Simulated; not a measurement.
# How long does PBE0 take for C40H22O10?

C40H22O10 (SMILES c1coc(-c2ccc(-c3ccc(-c4ccc(-c5ccc(-c6ccc(-c7ccc(-c8ccc(-c9ccc(-c%10ccco%10)o9)o8)o7)o6)o5)o4)o3)o2)c1) has 72 atoms, and is taken here as neutral and with spin multiplicity 3, which need not be its ground state. A run at the PBE0-D4/def2-SVP level (810 basis functions) finished in 31 s, on one NVIDIA H100 GPU and 4 threads of an AMD EPYC 7R13 (Zen 3). Every run below took under a minute.

Neighbour distances: C–O 1.36 Å, C–C 1.37 to 1.43 Å, C–H 1.09 Å. Single points, computed with an electronic-structure code. Settings: def2-SVP (810 functions); unrestricted; no search from other starts; density fitting. Each run used one NVIDIA H100 GPU and 4 threads of an AMD EPYC 7R13 (Zen 3).

| Method | Energy (hartree) | Wall time | Notes |
| --- | --- | --- | --- |
| PBE-D4 | −2285.38096 | 17 s | started from an earlier run |
| PBE0-D4 | −2285.41436 | 31 s |  |

No ratio is drawn from the two times, since the runs differ in settings.

The PBE0-D4 run was launched with `dft run in.yaml --threads 4 --pin off --events-out ev --progress --plain --max-ram 66560MiB --backend cuda --devices 0, --max-vram 37GiB`.

Times are wall-clock times, each measured once on a shared host, where other jobs can slow it. Other jobs may have used the GPU too. The times of the program are those of a development build of December 2026. Results belong to these settings; their convergence is not shown here.
